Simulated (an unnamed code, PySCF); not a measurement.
# The cost of calculations on C5H8O

C5H8O (SMILES C#CCCCO) has 14 atoms, and is taken here as neutral and with spin multiplicity 1. A run at the CCSD(T)/def2-TZVPP level (298 basis functions) took 19 min in the unnamed code, on 4 threads of an Arm Neoverse V1.

Neighbour distances: C–O 1.41 Å, C–C 1.20 to 1.53 Å, O–H 0.96 Å, C–H 1.06 to 1.10 Å. Single points, run with the unnamed code. Hardware for each run: 4 threads of an Arm Neoverse V1.

| Method | Basis | Energy (hartree) | Correlation energy (hartree) | HOMO–LUMO gap (eV) | Dipole (D) | Wall time | Notes |
| --- | --- | --- | --- | --- | --- | --- | --- |
| BLYP-D4 | def2-TZVPP (298 functions) | −270.51136 | – | 5.97 | – | 3.1 s |  |
| revPBE-D4 | def2-TZVPP (298 functions) | −270.54840 | – | 6.04 | – | 3.1 s |  |
| B97M-V | def2-TZVPP (298 functions) | −270.58133 | – | 6.70 | – | 13 s |  |
| r²SCAN-D4 | def2-TZVPP (298 functions) | −270.44085 | – | 6.79 | 2.00 | 7.0 s | also forces |
| BHLYP-D4 | def2-TZVPP (298 functions) | −270.44885 | – | 10.26 | – | 4.4 s |  |
| HSE06-D4 | def2-TZVPP (298 functions) | −270.26858 | – | 7.62 | – | 4.6 s |  |
| PBE0-D4 | def2-TZVPP (298 functions) | −270.28443 | – | 8.40 | – | 4.1 s |  |
| PBE-QIDH | def2-TZVPP (298 functions) | −270.23798 | – | – | – | 9.5 s | 6 frozen orbitals |
| MP2 | def2-QZVPP (582 functions) | −270.03805 | −1.13096 | – | – | 43 s | 6 frozen orbitals |
| RPA@PBE | def2-TZVPP (298 functions) | −270.54673 | −1.70778 | – | – | 9.0 s | 6 frozen orbitals |
| CCSD(T) | def2-TZVPP (298 functions) | −270.04142 | −1.14654 | – | – | 19 min | 6 frozen orbitals |

With matching settings and hardware, PBE-QIDH/def2-TZVPP took about 3.1 times as long as BLYP-D4/def2-TZVPP, RPA@PBE/def2-TZVPP about 2.9 times and CCSD(T)/def2-TZVPP about 380 times. No ratio to BLYP-D4/def2-TZVPP is drawn for r²SCAN-D4/def2-TZVPP or MP2/def2-QZVPP, since the runs differ in settings.

Another geometry was used too. Neighbour distances: C–O 1.41 Å, C–C 1.20 to 1.53 Å, O–H 0.96 Å, C–H 1.05 to 1.10 Å. TDDFT calculations with polarisability, computed with PySCF 2.14.0 (with in-house routines). Settings: def2-SVPD (187 functions); density fitting. Each run used 1 thread of an Arm Neoverse N1.

| Method | Lowest singlet excitation (eV) | HOMO–LUMO gap (eV) | Notes |
| --- | --- | --- | --- |
| KT3 | 6.00 | 5.94 | 6 singlets and 2 triplets; Tamm–Dancoff |
| PBE0 | 6.77 | 8.20 | 6 singlets and 2 triplets |

The CCSD(T)/def2-TZVPP run was launched with `dft run in.yaml --threads 4 --pin off --events-out ev --progress --plain --max-ram 10444MiB`.

Each time is the wall time of a single run on a host shared with other jobs, which makes it rough. The times of the unnamed code are those of a development build of December 2026. Unless noted, its times include a search for a lower state from other starts. The results hold for the settings shown, and need not be converged.
